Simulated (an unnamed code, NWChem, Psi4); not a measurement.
# How long does CCSD(T) take for C2H6O2?

C2H6O2 (SMILES OCCO) has 10 atoms, and is taken here as neutral and with spin multiplicity 1. A run at the CCSD(T)/def2-TZVP level (160 basis functions) finished in 67 s in the unnamed code, on 1 thread of an Arm Neoverse V2.

Neighbour distances: C–O 1.41 Å, C–C 1.51 Å, O–H 0.96 Å, C–H 1.09 to 1.10 Å. Single points, computed with Psi4 1.11. Settings: 6-31G* (68 functions).

| Method | Energy (hartree) | Correlation energy (hartree) | HOMO–LUMO gap (eV) | Dipole (D) | Notes |
| --- | --- | --- | --- | --- | --- |
| PBE | −229.95564 | – | 6.84 | 2.20 |  |
| TPSS | −230.25519 | – | 7.28 | 2.21 |  |
| r²SCAN | −230.09926 | – | 7.93 | 2.29 | also forces |
| HF | −228.91873 | – | 17.87 | 2.47 |  |
| HSE06 | −229.99439 | – | 8.95 | 2.30 | also forces |
| TPSSh | −230.23326 | – | 8.40 | 2.25 |  |
| ωB97M-V | −230.13599 | – | 14.17 | 2.29 |  |
| B2PLYP | −229.98918 | – | – | – | 4 frozen orbitals; density fitting for correlation |
| MP2 | −229.52855 | −0.60982 | – | – | 4 frozen orbitals |
| MP3 | −229.55426 | −0.63553 | – | – | 4 frozen orbitals |
| CCSD(T) | −229.57825 | −0.65952 | – | – | 4 frozen orbitals |

MP2 gives 92 % of the correlation energy of CCSD(T).

The geometry is the same as above. Single points, run with the unnamed code. Settings: def2-TZVP (160 functions).

| Method | Energy (hartree) | Correlation energy (hartree) | Dipole (D) | Wall time | Hardware | Notes |
| --- | --- | --- | --- | --- | --- | --- |
| HF | −229.03029 | – | 2.39 | 2.7 s | 1 thread, Arm Neoverse V1 | also forces |
| CAM-B3LYP | −230.25481 | – | 2.30 | 5.7 s | 1 thread, Arm Neoverse V1 | also forces |
| MP2 | −229.84191 | −0.81162 | – | 8.1 s | 1 thread, Arm Neoverse V1 | 4 frozen orbitals; also forces |
| RPA@PBE | −230.27233 | −1.28329 | – | 6.9 s | 1 thread, Arm Neoverse V1 | 4 frozen orbitals |
| CCSD(T) | −229.90127 | −0.87098 | – | 67 s | 1 thread, Arm Neoverse V2 | 4 frozen orbitals |

At the same numerical settings on the same kind of machine, CAM-B3LYP took about 2.1 times as long as HF. No ratio to HF is drawn for MP2, RPA@PBE or CCSD(T), since the runs differ in hardware or settings. MP2 gives 93 % of the correlation energy of CCSD(T).

Neighbour distances at the start: C–O 1.41 to 1.43 Å, C–C 1.53 Å, O–H 0.98 Å, C–H 1.11 to 1.13 Å. Geometry optimisations, run with the unnamed code.

| Method | Basis | Energy (hartree) | Dipole (D) | Wall time | Hardware | Notes |
| --- | --- | --- | --- | --- | --- | --- |
| PBE-D4 | def2-SVP (86 functions) | −229.81319 | 2.24 | 27 s | 4 threads, Intel Xeon at 2.5 GHz (Skylake/Cascade Lake) |  |
| r²SCAN-D4 | def2-TZVPP (208 functions) | −230.23091 | 2.27 | 12 s | 4 threads, AMD EPYC 9R45 (Zen 5) |  |
| B3LYP-D4 | def2-TZVPP (208 functions) | −230.36915 | 2.33 | 9.8 s | 4 threads, AMD EPYC 9R45 (Zen 5) |  |
| B2PLYP | def2-TZVPP (208 functions) | −230.18172 | – | 2.1 min | 4 threads, Arm Neoverse N1 | 4 frozen orbitals |

No ratio to PBE-D4/def2-SVP is drawn for r²SCAN-D4/def2-TZVPP, B3LYP-D4/def2-TZVPP or B2PLYP/def2-TZVPP, since the runs differ in hardware and settings.

Neighbour distances: C–O 1.41 Å, C–C 1.51 Å, O–H 0.96 Å, C–H 1.09 to 1.10 Å. Single points, computed with NWChem 7.3.0. Settings: 6-31G* (68 functions).

| Method | Energy (hartree) | Correlation energy (hartree) | HOMO–LUMO gap (eV) | Dipole (D) | Notes |
| --- | --- | --- | --- | --- | --- |
| PBE | −229.95564 | – | 6.84 | 2.20 | also forces |
| TPSS | −230.25519 | – | 7.28 | 2.21 | also forces |
| HF | −228.91873 | – | 17.87 | 2.47 | also forces |
| B3LYP | −230.23127 | – | 9.05 | 2.27 | also forces |
| B2PLYP | −229.98922 | – | – | – | 4 frozen orbitals |
| MP2 | −229.52855 | −0.60982 | – | – | 4 frozen orbitals; also forces |
| MP3 | −229.55426 | −0.63553 | – | – | 4 frozen orbitals |
| CCSD(T) | −229.57825 | −0.65952 | – | – | 4 frozen orbitals |

MP2 gives 92 % of the correlation energy of CCSD(T).

The CCSD(T)/def2-TZVP run was launched with `dft run input.yaml --threads 1 --pin off --max-ram 3480MiB --events-out events.jsonl --progress --plain --runs-dir runs`.

Each time is the wall time of a single run on a host shared with other jobs, which makes it rough. The times of the unnamed code are those of a development build of December 2026. Unless noted, its times include a search for a lower state from other starts. The results hold for the settings shown, and need not be converged.
